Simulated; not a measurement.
# C3HOSe: results and run times by method

C3HOSe (SMILES O=C=C=C[Se]) has 6 atoms, and is taken here as neutral and with spin multiplicity 2. A run at the CCSD(T)/def2-SVP level (93 basis functions) needed 56 s, on 2 threads of an Intel Xeon at 2.5 GHz (Skylake/Cascade Lake).

Neighbour distances: C–Se 1.84 Å, C–O 1.17 Å, C–C 1.29 to 1.34 Å, C–H 1.10 Å. Single points, computed with an electronic-structure code. Settings: unrestricted. Each one ran with 2 threads of an Intel Xeon at 2.5 GHz (Skylake/Cascade Lake).

| Method | Basis | Energy (hartree) | Correlation energy (hartree) | Wall time | Notes |
| --- | --- | --- | --- | --- | --- |
| MP2 | def2-TZVPP (186 functions) | −2589.75624 | −0.88983 | 3.2 min | 13 frozen orbitals |
| CCSD(T) | def2-SVP (93 functions) | −2589.14762 | −0.80040 | 56 s | 13 frozen orbitals |

No cost ratio is given, since the runs differ in settings. ⟨S²⟩ of the unrestricted determinant reaches 1.15, against 0.75 for a pure spin state.

Another geometry was used too. Neighbour distances: C–Se 1.82 Å, C–O 1.17 Å, C–C 1.26 to 1.32 Å, C–H 1.09 Å. Single point, run with an electronic-structure code. Settings: def2-SVP (93 functions); unrestricted; no search from other starts. r²SCAN-D4 took 5.7 s on 2 threads of an Intel Xeon at 2.5 GHz (Skylake/Cascade Lake). Result: energy −2591.04976 hartree.

The CCSD(T)/def2-SVP run was launched with `dft run input.yaml --threads 2 --pin off --max-ram 4350MiB --events-out events.jsonl --progress --plain --runs-dir runs`.

Times are wall-clock times, each measured once on a host shared with other jobs, which makes it rough. The program was a development build of December 2026, and later builds may differ in speed. Unless noted, its times include a search for a lower state from other starts. Results belong to these settings; their convergence is not shown here.
